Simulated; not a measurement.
# How long does B3LYP take for CH3Br2In?

CH3Br2In (SMILES [CH3][In]([Br])[Br]) has 7 atoms, and is taken here as neutral and with spin multiplicity 3, which need not be its ground state. A run at the B3LYP/def2-TZVPD level (234 basis functions) needed 20 s, on 4 threads of an AMD EPYC 9R45 (Zen 5). Every run below took under a minute.

Neighbour distances: In–Br 2.46 to 2.47 Å, In–C 2.13 Å, C–H 1.09 Å. Single points, computed with an electronic-structure code. Settings: unrestricted; core potential. Hardware for each run: 4 threads of an AMD EPYC 9R45 (Zen 5).

| Method | Basis | Energy (hartree) | Dipole (D) | Wall time | Notes |
| --- | --- | --- | --- | --- | --- |
| B3LYP | def2-TZVPD (234 functions) | −5378.45621 | – | 20 s |  |
| HSE06 | def2-mTZVP (136 functions) | −5377.67145 | 3.38 | 11 s | also forces |

No ratio is drawn from the two times, since the runs differ in settings.

The B3LYP/def2-TZVPD run was launched with `dft run in.yaml --threads 4 --pin off --events-out ev --progress --plain --max-ram 10444MiB`.

Times are wall-clock times, each measured once on a shared host, where other jobs can slow it. The times of the program are those of a development build of December 2026. Unless noted, its times include a search for a lower state from other starts. The results hold for the settings shown, and need not be converged.
